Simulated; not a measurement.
# What PBE and CCSD(T) cost for C4

C4 has 4 atoms, and is taken here with a charge of +1 and with spin multiplicity 2. A run at the CCSD(T)/def2-TZVPP level (124 basis functions) needed 21 s, on 4 threads of an Arm Neoverse V1, building on an earlier run. Every run below took under a minute.

Neighbour distances: C–C 1.24 to 1.31 Å. Single points, run with an electronic-structure code. Settings: unrestricted; no search from other starts; started from an earlier run. Each run used 4 threads of an Arm Neoverse V1.

| Method | Basis | Energy (hartree) | Correlation energy (hartree) | Wall time | Notes |
| --- | --- | --- | --- | --- | --- |
| PBE-D4 | def2-TZVP (124 functions) | −151.52651 | – | 9.5 s | also forces |
| r²SCAN-D4 | def2-TZVP (124 functions) | −151.62723 | – | 7.0 s |  |
| PBE0-D4 | def2-TZVP (124 functions) | −151.51329 | – | 22 s |  |
| ωB97X-V | def2-TZVP (124 functions) | −151.63991 | – | 9.5 s |  |
| PBE-QIDH | def2-TZVP (124 functions) | −151.45330 | – | 7.5 s | 4 frozen orbitals |
| CCSD(T) | def2-TZVPP (124 functions) | −151.35509 | −0.51025 | 21 s | 4 frozen orbitals |

No ratio to PBE-D4/def2-TZVP is drawn for the higher levels, since the runs differ in settings. ⟨S²⟩ of the unrestricted determinant reaches 2.08, against 0.75 for a pure spin state. The T1 diagnostic reaches 0.069, so coupled cluster is less dependable here than usual.

The CCSD(T)/def2-TZVPP run was launched with `dft run in.yaml --threads 4 --pin off --events-out ev --progress --plain --max-ram 3916MiB`.

Times are wall-clock times, each measured once on a host shared with other jobs, which makes it rough. The program was a development build of December 2026, and later builds may differ in speed. The results hold for the settings shown, and need not be converged.
